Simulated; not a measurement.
# Timings for CH2OSi: PBE and PBE0

CH2OSi (SMILES OC#[SiH]) has 5 atoms, and is taken here as neutral and with spin multiplicity 1. A geometry optimisation at the PBE0-D4/def2-TZVP level (111 basis functions) needed 26 s, on 2 threads of an AMD EPYC 7B13 (Zen 3). Every run below took under a minute.

Neighbour distances at the start: Si–C 1.72 Å, C–O 1.40 Å, Si–H 1.46 Å, O–H 0.96 Å. Geometry optimisation, computed with an electronic-structure code. Settings: def2-TZVP (111 functions). PBE0-D4 took 26 s on 2 threads of an AMD EPYC 7B13 (Zen 3). Result: energy −403.72144 hartree, dipole 1.55 D.

Neighbour distances at the start: Si–C 1.87 Å, C–O 1.13 Å, Si–H 1.51 Å, O–H 0.97 Å. Geometry optimisation, run with an electronic-structure code. Settings: def2-SVP (56 functions). PBE-D4 took 17 s on 2 threads of an Arm Neoverse V2. Result: energy −403.46588 hartree, dipole 1.86 D.

The PBE0-D4/def2-TZVP run was launched with `dft run in.yaml --threads 2 --pin off --events-out ev --progress --plain --max-ram 4352MiB`.

Each time is the wall time of a single run on a shared host, where other jobs can slow it. The times of the program are those of a development build of December 2026. Unless noted, its times include a search for a lower state from other starts. The results hold for the settings shown, and need not be converged.
